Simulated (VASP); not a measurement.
# How long does r²SCAN take for Ru3Co?

The system is a crystal of composition Ru3Co. A relaxation of cell and atoms at the r²SCAN level (4 atoms, 6×6×6 k mesh) finished in 6.7 min in VASP, with 1 MPI rank on an AMD EPYC (Zen 5).

Starting cell: 4 atoms, space group Pm-3m, edges of 3.630 Å, angles of 90°, 11.96 Å³ per atom. Relaxations of cell and atoms, run with VASP 6.6.1. Settings: plane waves to 600 eV with PAW (Co, Ru_pv); a 6×6×6 k mesh; no spin polarisation.
- PBE: 5.8 min with 1 MPI rank on an Intel Xeon Platinum 8259CL (Cascade Lake); relaxed volume 13.00 Å³/atom, no gap
- r²SCAN: 6.7 min with 1 MPI rank on an AMD EPYC (Zen 5); relaxed volume 12.77 Å³/atom, no gap

No cost ratio is given, since the runs differ in hardware and settings. The cell relaxes to 12.77 Å³ per atom with r²SCAN, against 13.00 with PBE. The time of r²SCAN includes a first step with PBE, which took 26 s.

Each step of the r²SCAN run was launched with `mpirun -np 1 vasp_std > vasp.out`.

Each time is the wall time of a single run on a host shared with other jobs, which makes it rough. The results hold for the settings shown, and need not be converged.
